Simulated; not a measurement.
The cost of calculations on C5H7F3O

C5H7F3O (SMILES CCC(F)=C(O)C(F)F) has 16 atoms, and is taken here as neutral and with spin multiplicity 1. A run at the CCSD(T)/def2-SVP level (161 basis functions) finished in 3.8 min, on 2 threads of an Arm Neoverse V1.

Neighbour distances include: C–F 1.36 to 1.38 Å, C–O 1.36 Å, C–C 1.34 to 1.53 Å, O–H 0.97 Å. Single points, computed with an electronic-structure code. Each one ran with 2 threads of an Arm Neoverse V1.

Method   Basis                       Energy (hartree)  Correlation energy (hartree)  Wall time  Notes
MP2      def2-TZVPP (377 functions)  −568.60802        −1.80422                      40 s       9 frozen orbitals
CCSD(T)  def2-SVP (161 functions)    −567.63073        −1.50849                      3.8 min    9 frozen orbitals

No ratio is drawn from the two times, since the runs differ in settings.

Another geometry was used too. Neighbour distances include: C–F 1.35 to 1.36 Å, C–O 1.36 Å, C–C 1.34 to 1.53 Å, O–H 0.97 Å. Single point, computed with an electronic-structure code. Settings: def2-SVP (161 functions); no search from other starts. r²SCAN-D4 took 5.7 s on 2 threads of an Arm Neoverse V1. Result: energy −568.75757 hartree, HOMO–LUMO gap 5.02 eV.

The CCSD(T)/def2-SVP run was launched with:
    dft run input.yaml --threads 2 --pin off --max-ram 5220MiB --events-out events.jsonl --progress --plain --runs-dir runs

Each time is the wall time of a single run on a host shared with other jobs, which makes it rough. The program was a development build of December 2026, and later builds may differ in speed. Unless noted, its times include a search for a lower state from other starts. Results belong to these settings; their convergence is not shown here.
